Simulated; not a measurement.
# The cost of calculations on C2H9BrOSi2

C2H9BrOSi2 (SMILES CCO[SiH]([SiH3])Br) has 15 atoms, and is taken here as neutral and with spin multiplicity 1. A run at the CCSD(T)/def2-SVP level (155 basis functions) took 40 s, on 4 threads of an Arm Neoverse V1. Every run below took under a minute.

Neighbour distances include: Si–Br 2.25 Å, Si–Si 2.33 Å, Si–O 1.65 Å, C–O 1.42 Å. Single points, computed with an electronic-structure code. Each run used 4 threads of an Arm Neoverse V1.
- MP2 (def2-TZVPP, 351 functions; 22 frozen orbitals): 11 s; energy −3307.40262 hartree, correlation energy −1.10610 hartree
- CCSD(T) (def2-SVP, 155 functions; 22 frozen orbitals): 40 s; energy −3306.57945 hartree, correlation energy −0.98958 hartree

No cost ratio is given, since the runs differ in settings.

Another geometry was used too. Neighbour distances include: Si–Br 2.25 Å, Si–Si 2.31 Å, Si–O 1.61 Å, C–O 1.40 Å. Single point, run with an electronic-structure code. Settings: def2-SVP (155 functions); no search from other starts. r²SCAN-D4 took 2.5 s on 4 threads of an Arm Neoverse V1. Result: energy −3309.30467 hartree.

The CCSD(T)/def2-SVP run was launched with `dft run input.yaml --threads 4 --pin off --max-ram 7830MiB --events-out events.jsonl --progress --plain --runs-dir runs`.

Each time is the wall time of a single run on a host shared with other jobs, which makes it rough. The times of the program are those of a development build of December 2026. Unless noted, its times include a search for a lower state from other starts. The results hold for the settings shown, and need not be converged.
